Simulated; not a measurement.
# Ba8Sr19Ti27O81 at 2 levels of theory: results, times and hardware

The system is a periodic cell of composition Ba8Sr19Ti27O81. A run at the HSE06 level (135 atoms, 1×1×1 k mesh) finished in 66 s, on one NVIDIA GB200 GPU and 8 threads of an Arm Neoverse V2.

Cell: 135 atoms, space group P1, edges of 11.741 Å, angles of 90°, 11.99 Å³ per atom. Single point with forces, populations and analysis of states, run with an electronic-structure code. Settings: plane waves to 420 eV with PAW; a 1×1×1 k mesh; no spin polarisation. HSE06 took 66 s on one NVIDIA GB200 GPU and 8 threads of an Arm Neoverse V2. Result: gap 3.53 eV, largest force 0.031 eV/Å.

Starting cell: 135 atoms, space group P1, edges of 11.748 Å, angles of 90°, 12.01 Å³ per atom. Relaxation of the atoms and part of the cell, computed with an electronic-structure code. Further output: populations. Settings: plane waves to 420 eV with PAW; a 1×1×1 shifted k mesh; no spin polarisation. PBEsol took 6.9 s on one NVIDIA GB200 GPU and 8 threads of an Arm Neoverse V2. Result: relaxed volume 11.99 Å³/atom, gap 2.74 eV.

The HSE06 run was launched with `dft run in.yaml --threads 8 --pin off --max-ram 118750MiB --runs-dir r --events-out ev --progress --plain --backend cuda --devices 0, --max-vram 170GiB`.

Times are wall-clock times, each measured once on a shared host, where other jobs can slow it. Other jobs may have used the GPU too. The times of the program are those of a development build of December 2026. Gaps are read on the k mesh, which can miss the band edges. Results belong to these settings; their convergence is not shown here.
